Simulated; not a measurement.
What PBE and CCSD(T) cost for Be3S2

Be3S2 has 5 atoms, and is taken here as neutral and with spin multiplicity 1. A run at the CCSD(T)/def2-TZVPP level (141 basis functions) needed 9.5 s, on 4 threads of an Arm Neoverse V2, building on an earlier run.

Neighbour distances: Be–S 2.00 Å, Be–Be 2.17 to 2.18 Å. Single points, run with an electronic-structure code. Settings: no search from other starts; started from an earlier run. Hardware for each run: 4 threads of an Arm Neoverse V2.

Method     Basis                       Energy (hartree)  Correlation energy (hartree)  HOMO–LUMO gap (eV)  Wall time  Notes
PBE-D4     def2-TZVP (131 functions)   −840.29906        –                             1.27                1.2 s      also forces
r²SCAN-D4  def2-TZVP (131 functions)   −840.63888        –                             1.44                2.4 s
B3LYP-D4   def2-TZVP (131 functions)   −840.77075        –                             2.23                1.1 s
PBE0-D4    def2-TZVP (131 functions)   −840.36958        –                             2.48                1.2 s
B2PLYP     def2-TZVP (131 functions)   −840.42882        –                             –                   2.0 s      10 frozen orbitals
CCSD(T)    def2-TZVPP (141 functions)  −839.67801        −0.64725                      –                   9.5 s      10 frozen orbitals

No ratio to PBE-D4/def2-TZVP is drawn for the higher levels, since the runs differ in settings.

The CCSD(T)/def2-TZVPP run was launched with:
    dft run in.yaml --threads 4 --pin off --events-out ev --progress --plain --max-ram 3916MiB

Times are wall-clock times, each measured once on a shared host, where other jobs can slow it. The program was a development build of December 2026, and later builds may differ in speed. Results belong to these settings; their convergence is not shown here.
